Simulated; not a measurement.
# The cost of calculations on C4Ta4

C4Ta4 has 8 atoms, and is taken here with a charge of +1 and with spin multiplicity 2. A run at the PBE0-D4/def2-TZVP level (284 basis functions) took 1.8 min, on 4 threads of an Arm Neoverse V2. Every run below took under five minutes.

Neighbour distances: Ta–Ta 2.74 to 2.97 Å, Ta–C 2.01 to 2.05 Å. Single points, computed with an electronic-structure code. Settings: def2-TZVP (284 functions); unrestricted; no search from other starts; core potential. Each run used 4 threads of an Arm Neoverse V2.
- PBE-D4 (started from an earlier run): 29 s; energy −380.24473 hartree
- r²SCAN-D4 (started from an earlier run): 90 s; energy −380.28927 hartree
- PBE0-D4: 1.8 min; energy −380.02311 hartree

No ratio to PBE-D4 is drawn for r²SCAN-D4 or PBE0-D4, because of different settings or a start from an earlier run.

The PBE0-D4 run was launched with `dft run in.yaml --threads 4 --pin off --events-out ev --progress --plain --max-ram 4787MiB`.

Each time is the wall time of a single run on a host shared with other jobs, which makes it rough. The program was a development build of December 2026, and later builds may differ in speed. Results belong to these settings; their convergence is not shown here.
